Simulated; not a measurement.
# Timings for C2H9OSi: r²SCAN, CCSD(T) and more

C2H9OSi (SMILES C[OH+][SiH2]C) has 13 atoms, and is taken here with a charge of +1 and with spin multiplicity 1. A run at the CCSD(T)/def2-SVP level (105 basis functions) finished in 5.4 s, on 2 threads of an Arm Neoverse V2. Every run below took under ten seconds.

Neighbour distances include: Si–O 1.86 Å, Si–C 1.85 Å, C–O 1.47 Å, Si–H 1.49 Å. Single points, run with an electronic-structure code. Each one ran with 2 threads of an Arm Neoverse V2.
- MP2 (def2-TZVPP, 261 functions; 8 frozen orbitals): 3.9 s; energy −445.34143 hartree, correlation energy −0.71380 hartree
- CCSD(T) (def2-SVP, 105 functions; 8 frozen orbitals): 5.4 s; energy −444.98996 hartree, correlation energy −0.64682 hartree

No cost ratio is given, since the runs differ in settings.

Another geometry was used too. Neighbour distances include: Si–O 1.88 Å, Si–C 1.88 Å, C–O 1.44 Å, Si–H 1.45 Å. Single point, run with an electronic-structure code. Settings: def2-SVP (105 functions); no search from other starts. r²SCAN-D4 took 1.5 s on 2 threads of an Arm Neoverse V2. Result: energy −445.76327 hartree.

The CCSD(T)/def2-SVP run was launched with `dft run input.yaml --threads 2 --pin off --max-ram 4350MiB --events-out events.jsonl --progress --plain --runs-dir runs`.

Times are wall-clock times, each measured once on a shared host, where other jobs can slow it. The times of the program are those of a development build of December 2026. Unless noted, its times include a search for a lower state from other starts. Results belong to these settings; their convergence is not shown here.
